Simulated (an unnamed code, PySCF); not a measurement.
# What CCSD(T) cost for C4H4BBrO

C4H4BBrO (SMILES Bc1ccoc1Br) has 11 atoms, and is taken here as neutral and with spin multiplicity 1. A run at the CCSD(T)/def2-SVP level (136 basis functions) took 25 s in the unnamed code, on 2 threads of an Intel Xeon 6975P-C (Granite Rapids).

Neighbour distances include: C–Br 1.85 Å, C–O 1.33 to 1.37 Å, C–C 1.35 to 1.45 Å, B–C 1.53 Å. NMR calculations, run with PySCF 2.14.0 (with in-house routines). Settings: pcSseg-1 (163 functions); density fitting. Hardware for each run: 1 thread of an Arm Neoverse V1.

| Method | Mean C shielding (ppm) | Mean H shielding (ppm) | HOMO–LUMO gap (eV) |
| --- | --- | --- | --- |
| B97-D | 41.1 | 24.49 | 3.29 |
| OPBE | 50.2 | 24.08 | 3.32 |
| BHandHLYP | 37.7 | 24.41 | 6.91 |
| LC-ωPBE | 41.4 | 24.01 | 9.77 |
| ωB97X-D | 40.4 | 24.27 | 8.64 |

At the same numerical settings on the same kind of machine, ωB97X-D took about as long as B97-D.

Another geometry was used too. Neighbour distances include: C–Br 1.86 Å, C–O 1.35 to 1.38 Å, C–C 1.37 to 1.46 Å, B–C 1.53 Å. Single points, run with the unnamed code. Hardware for each run: 2 threads of an Intel Xeon 6975P-C (Granite Rapids).

| Method | Basis | Energy (hartree) | Correlation energy (hartree) | Wall time | Notes |
| --- | --- | --- | --- | --- | --- |
| MP2 | def2-TZVPP (290 functions) | −2827.04069 | −1.23499 | 13 s | 15 frozen orbitals |
| CCSD(T) | def2-SVP (136 functions) | −2826.28846 | −1.08566 | 25 s | 15 frozen orbitals |

No cost ratio is given, since the runs differ in settings.

Another geometry was used too. Neighbour distances include: C–Br 1.86 Å, C–O 1.33 to 1.35 Å, C–C 1.35 to 1.44 Å, B–C 1.53 Å. Single point, computed with the unnamed code. Settings: def2-SVP (136 functions); no search from other starts. r²SCAN-D4 took 2.2 s on 2 threads of an Intel Xeon 6975P-C (Granite Rapids). Result: energy −2828.36240 hartree, HOMO–LUMO gap 3.55 eV.

The CCSD(T)/def2-SVP run was launched with `dft run input.yaml --threads 2 --pin off --max-ram 5220MiB --events-out events.jsonl --progress --plain --runs-dir runs`.

Times are wall-clock times, each measured once on a host shared with other jobs, which makes it rough. The times of the unnamed code are those of a development build of December 2026. Unless noted, its times include a search for a lower state from other starts. The results hold for the settings shown, and need not be converged.
